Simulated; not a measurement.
# Timings for FeH2S2: PBE, CCSD(T) and more

FeH2S2 has 5 atoms, and is taken here as neutral and with spin multiplicity 1. A run at the CCSD(T)/def2-TZVPP level (176 basis functions) finished in 1.7 min, on 4 threads of an Arm Neoverse V2, building on an earlier run. Every run below took under five minutes.

Neighbour distances: Fe–S 2.12 Å, S–H 1.35 Å. Single points, computed with an electronic-structure code. Settings: no search from other starts. Each one ran with 4 threads of an Arm Neoverse V2.

| Method | Basis | Energy (hartree) | Correlation energy (hartree) | HOMO–LUMO gap (eV) | Wall time | Notes |
| --- | --- | --- | --- | --- | --- | --- |
| BLYP-D4 | def2-TZVP (131 functions) | −2061.38604 | – | – | 1.7 s | started from an earlier run |
| PBE-D4 | def2-TZVP (131 functions) | −2060.73548 | – | – | 1.6 s | started from an earlier run |
| B97M-V | def2-TZVP (131 functions) | −2060.81418 | – | 0.67 | 13 s | started from an earlier run |
| r²SCAN-D4 | def2-TZVP (131 functions) | −2061.22368 | – | 0.22 | 6.0 s | started from an earlier run |
| HF | STO-3G (38 functions) | −2036.26254 | – | 11.15 | 0.35 s |  |
| B3LYP-D4 | def2-TZVP (131 functions) | −2061.37166 | – | 2.52 | 3.5 s | started from an earlier run |
| PBE0-D4 | def2-TZVP (131 functions) | −2060.78107 | – | 3.27 | 3.9 s | started from an earlier run |
| PBE-QIDH | def2-TZVP (131 functions) | −2060.41377 | – | – | 3.5 s | 15 frozen orbitals; started from an earlier run |
| MP2 | def2-TZVP (131 functions) | −2059.39583 | −0.81169 | – | 7.0 s | 15 frozen orbitals; started from an earlier run |
| CCSD(T) | def2-TZVPP (176 functions) | −2059.61787 | −1.02874 | – | 1.7 min | 15 frozen orbitals; started from an earlier run |

No ratio to PBE-D4/def2-TZVP is drawn for the higher levels, because of different settings or a start from an earlier run. The T1 diagnostic reaches 0.059, so coupled cluster is less dependable here than usual.

The CCSD(T)/def2-TZVPP run was launched with `dft run in.yaml --threads 4 --pin off --events-out ev --progress --plain --max-ram 3916MiB`.

Times are wall-clock times, each measured once on a shared host, where other jobs can slow it. The program was a development build of December 2026, and later builds may differ in speed. The results hold for the settings shown, and need not be converged.
